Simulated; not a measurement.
Timings for BAsNH5O: LDA, CCSD(T) and more

BAsNH5O has 9 atoms, and is taken here as neutral and with spin multiplicity 1. A run at the CCSD(T)/def2-TZVPP level (211 basis functions) finished in 94 s, on 4 threads of an Arm Neoverse V2. Every run below took under five minutes.

Neighbour distances include: As–O 2.08 Å, As–N 1.78 Å, B–As 2.05 Å, B–O 1.53 Å. Single points, computed with an electronic-structure code. Hardware for each run: 4 threads of an Arm Neoverse V2.

Method     Basis                       Energy (hartree)  Correlation energy (hartree)  HOMO–LUMO gap (eV)  Dipole (D)  Wall time  Notes
LDA        def2-TZVPP (211 functions)  −2389.21347       –                             3.19                –           1.2 s
BLYP-D4    def2-TZVPP (211 functions)  −2393.80523       –                             3.21                –           1.8 s
B97M-V     def2-TZVPP (211 functions)  −2393.35069       –                             3.72                –           7.5 s
r²SCAN-D4  def2-TZVPP (211 functions)  −2393.69460       –                             3.60                2.04        4.1 s      also forces
HSE06-D4   def2-TZVPP (211 functions)  −2393.33224       –                             4.43                –           2.8 s
PBE0-D4    def2-TZVPP (211 functions)  −2393.33900       –                             5.20                –           2.6 s
ωB97X-V    def2-TZVPP (211 functions)  −2393.53011       –                             9.60                –           6.0 s
B2PLYP     def2-TZVPP (211 functions)  −2393.29533       –                             –                   –           4.3 s      12 frozen orbitals
MP2        def2-QZVPP (410 functions)  −2392.39186       −1.16923                      –                   –           22 s       12 frozen orbitals
RPA@PBE    def2-TZVPP (211 functions)  −2392.44269       −1.33319                      –                   –           6.0 s      12 frozen orbitals
CCSD(T)    def2-TZVPP (211 functions)  −2392.06991       −0.90014                      –                   –           94 s       12 frozen orbitals

On like hardware and at like settings, B2PLYP/def2-TZVPP took about 3.5 times as long as LDA/def2-TZVPP, RPA@PBE/def2-TZVPP about 5.0 times and CCSD(T)/def2-TZVPP about 78 times. No ratio to LDA/def2-TZVPP is drawn for r²SCAN-D4/def2-TZVPP or MP2/def2-QZVPP, since the runs differ in settings.

The CCSD(T)/def2-TZVPP run was launched with:
    dft run in.yaml --threads 4 --pin off --events-out ev --progress --plain --max-ram 10444MiB

Times are wall-clock times, each measured once on a host shared with other jobs, which makes it rough. The times of the program are those of a development build of December 2026. Unless noted, its times include a search for a lower state from other starts. The results hold for the settings shown, and need not be converged.
